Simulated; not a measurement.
# How long does PBE0 take for CH2ClFGeO?

CH2ClFGeO (SMILES [F][Ge]1([Cl])[CH2][O]1) has 7 atoms, and is taken here as neutral and with spin multiplicity 1. A geometry optimisation at the PBE0-D4/def2-SVP level (102 basis functions) took 41 s, on 1 thread of an Arm Neoverse V2.

Neighbour distances at the start include: Ge–Cl 2.14 Å, Ge–F 1.74 Å, Ge–O 1.83 Å, Ge–C 1.91 Å. Geometry optimisations, run with an electronic-structure code. Settings: def2-SVP (102 functions). Each run used 1 thread of an Arm Neoverse V2.
- PBE-D4: 14 s; energy −2750.31659 hartree, dipole 2.48 D
- PBE0-D4: 41 s; energy −2750.40249 hartree, dipole 2.52 D

No ratio is drawn from the two times, because of possibly different numbers of steps.

The PBE0-D4 run was launched with `dft run input.yaml --threads 1 --pin off --max-ram 2560MiB --backend cpu --events-out ev --progress --plain --runs-dir out`.

Times are wall-clock times, each measured once on a shared host, where other jobs can slow it. The program was a development build of December 2026, and later builds may differ in speed. Unless noted, its times include a search for a lower state from other starts. The results hold for the settings shown, and need not be converged.
